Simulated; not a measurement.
# The cost of calculations on C2H2LiNaSi

C2H2LiNaSi has 7 atoms, and is taken here as neutral and with spin multiplicity 1. A run at the r²SCAN-D4/def2-SVP level (80 basis functions) needed 2.0 s, on 2 threads of an Arm Neoverse V2.

Neighbour distances include: Na–Si 2.93 Å, Si–C 1.81 Å, Na–C 2.89 Å, Na–Li 2.62 Å. Single points, run with an electronic-structure code. Hardware for each run: 2 threads of an Arm Neoverse V2.

| Method | Basis | Energy (hartree) | Wall time | Notes |
| --- | --- | --- | --- | --- |
| r²SCAN-D4 | def2-SVP (80 functions) | −536.24278 | 2.0 s | no search from other starts |
| HF | STO-3G (35 functions) | −528.56795 | 0.18 s |  |

No ratio is drawn from the two times, since the runs differ in settings.

The r²SCAN-D4/def2-SVP run was launched with `dft run input.yaml --threads 2 --pin off --max-ram 4350MiB --events-out events.jsonl --progress --plain --runs-dir runs`.

Times are wall-clock times, each measured once on a shared host, where other jobs can slow it. The program was a development build of December 2026, and later builds may differ in speed. Unless noted, its times include a search for a lower state from other starts. Results belong to these settings; their convergence is not shown here.
